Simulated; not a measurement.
# CH7InOSi: results and run times by method

CH7InOSi (SMILES [CH3][In]([OH])[SiH3]) has 11 atoms, and is taken here as neutral and with spin multiplicity 1. A run at the CCSD(T)/def2-TZVPP level (252 basis functions) needed 3.7 min, on 4 threads of an Arm Neoverse V1. Every run below took under five minutes.

Neighbour distances include: In–Si 2.56 Å, In–O 2.00 Å, In–C 2.15 Å, Si–H 1.49 Å. Single points, computed with an electronic-structure code. Settings: core potential. Each run used 4 threads of an Arm Neoverse V1.

| Method | Basis | Energy (hartree) | Correlation energy (hartree) | HOMO–LUMO gap (eV) | Dipole (D) | Wall time | Notes |
| --- | --- | --- | --- | --- | --- | --- | --- |
| LDA | def2-TZVPP (252 functions) | −594.80595 | – | 4.07 | – | 1.4 s |  |
| BLYP-D4 | def2-TZVPP (252 functions) | −597.16792 | – | 4.04 | – | 2.5 s |  |
| B97M-V | def2-TZVPP (252 functions) | −597.14552 | – | 4.39 | – | 10 s |  |
| r²SCAN-D4 | def2-TZVPP (252 functions) | −597.22393 | – | 4.55 | 2.27 | 6.0 s | also forces |
| HSE06-D4 | def2-TZVPP (252 functions) | −596.97624 | – | 5.18 | – | 3.6 s |  |
| PBE0-D4 | def2-TZVPP (252 functions) | −596.99101 | – | 5.93 | – | 3.4 s |  |
| ωB97X-V | def2-TZVPP (252 functions) | −597.13773 | – | 9.90 | – | 9.0 s |  |
| PBE-QIDH | def2-TZVPP (252 functions) | −596.68032 | – | – | – | 6.5 s | 11 frozen orbitals |
| MP2 | def2-QZVPP (476 functions) | −596.11247 | −1.07798 | – | – | 22 s | 11 frozen orbitals |
| RPA@PBE | def2-TZVPP (252 functions) | −596.31722 | −1.36229 | – | – | 7.0 s | 11 frozen orbitals |
| CCSD(T) | def2-TZVPP (252 functions) | −595.92944 | −0.91119 | – | – | 3.7 min | 11 frozen orbitals |

On like hardware and at like settings, PBE-QIDH/def2-TZVPP took about 4.7 times as long as LDA/def2-TZVPP, RPA@PBE/def2-TZVPP about 5.0 times and CCSD(T)/def2-TZVPP about 160 times. No ratio to LDA/def2-TZVPP is drawn for r²SCAN-D4/def2-TZVPP or MP2/def2-QZVPP, since the runs differ in settings.

The CCSD(T)/def2-TZVPP run was launched with `dft run in.yaml --threads 4 --pin off --events-out ev --progress --plain --max-ram 10444MiB`.

Each time is the wall time of a single run on a shared host, where other jobs can slow it. The program was a development build of December 2026, and later builds may differ in speed. Unless noted, its times include a search for a lower state from other starts. Results belong to these settings; their convergence is not shown here.
